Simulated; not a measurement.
# What PBE and RPA@PBE cost for OsPt3

OsPt3 has 4 atoms, and is taken here as neutral and with spin multiplicity 1. A run at the RPA@PBE/def2-TZVP level (160 basis functions) took 29 s, on 4 threads of an Arm Neoverse V1, building on an earlier run. Every run below took under a minute.

Neighbour distances: Os–Pt 2.27 Å. Single points, computed with an electronic-structure code. Settings: def2-TZVP (160 functions); no search from other starts; core potential; started from an earlier run. Hardware for each run: 4 threads of an Arm Neoverse V1.

| Method | Energy (hartree) | Correlation energy (hartree) | HOMO–LUMO gap (eV) | Wall time | Notes |
| --- | --- | --- | --- | --- | --- |
| PBE-D4 | −448.94946 | – | 0.22 | 2.5 s |  |
| r²SCAN-D4 | −448.92468 | – | 0.54 | 6.0 s |  |
| BHLYP-D4 | −448.02645 | – | 4.05 | 6.5 s |  |
| PBE0-D4 | −448.64301 | – | 2.26 | 3.8 s |  |
| ωB97M-V | −448.23627 | – | 6.31 | 52 s |  |
| B2PLYP | −448.00946 | – | – | 7.5 s | no frozen orbitals |
| MP2 | −446.89453 | −1.99686 | – | 24 s | no frozen orbitals |
| RPA@PBE | −447.23581 | −2.49219 | – | 29 s | no frozen orbitals |

No ratio to PBE-D4 is drawn for the higher levels, because of a start from an earlier run.

The RPA@PBE run was launched with `dft run in.yaml --threads 4 --pin off --events-out ev --progress --plain --max-ram 3916MiB`.

Times are wall-clock times, each measured once on a shared host, where other jobs can slow it. The program was a development build of December 2026, and later builds may differ in speed. The results hold for the settings shown, and need not be converged.
